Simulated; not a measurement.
What PBE and RPA@PBE cost for Nb3O5

Nb3O5 has 8 atoms, and is taken here as neutral and with spin multiplicity 2. A run at the RPA@PBE/def2-TZVP level (275 basis functions) took 28 s, on 4 threads of an Arm Neoverse V2, building on an earlier run. Every run below took under five minutes.

Neighbour distances: Nb–Nb 2.56 to 2.96 Å, Nb–O 1.70 to 2.12 Å, O–O 1.45 Å. Single points, run with an electronic-structure code. Settings: unrestricted; no search from other starts. Each one ran with 4 threads of an Arm Neoverse V2.

Method     Basis                      Energy (hartree)  Correlation energy (hartree)  Dipole (D)  Wall time  Notes
LDA        def2-TZVP (275 functions)  −544.48591        –                             –           5.5 s      core potential; started from an earlier run
PBE-D4     def2-TZVP (275 functions)  −547.13073        –                             5.97        12 s       core potential; started from an earlier run; also forces
r²SCAN-D4  def2-TZVP (275 functions)  −547.31290        –                             –           28 s       core potential; started from an earlier run
HF         STO-3G (106 functions)     −11517.51779      –                             –           10 s
BHLYP-D4   def2-TZVP (275 functions)  −546.79654        –                             –           98 s       core potential; started from an earlier run
HSE06-D4   def2-TZVP (275 functions)  −546.91937        –                             –           23 s       core potential; started from an earlier run
PBE0-D4    def2-TZVP (275 functions)  −546.93503        –                             –           28 s       core potential; started from an earlier run
MP2        def2-TZVP (275 functions)  −545.96546        −2.35975                      –           24 s       5 frozen orbitals; core potential; started from an earlier run
RPA@PBE    def2-TZVP (275 functions)  −546.84086        −3.45687                      –           28 s       5 frozen orbitals; core potential; started from an earlier run

No ratio to PBE-D4/def2-TZVP is drawn for the higher levels, since the runs differ in settings. ⟨S²⟩ of the unrestricted determinant reaches 2.28, against 0.75 for a pure spin state.

The RPA@PBE/def2-TZVP run was launched with:
    dft run in.yaml --threads 4 --pin off --events-out ev --progress --plain --max-ram 4787MiB

Each time is the wall time of a single run on a shared host, where other jobs can slow it. The program was a development build of December 2026, and later builds may differ in speed. The results hold for the settings shown, and need not be converged.
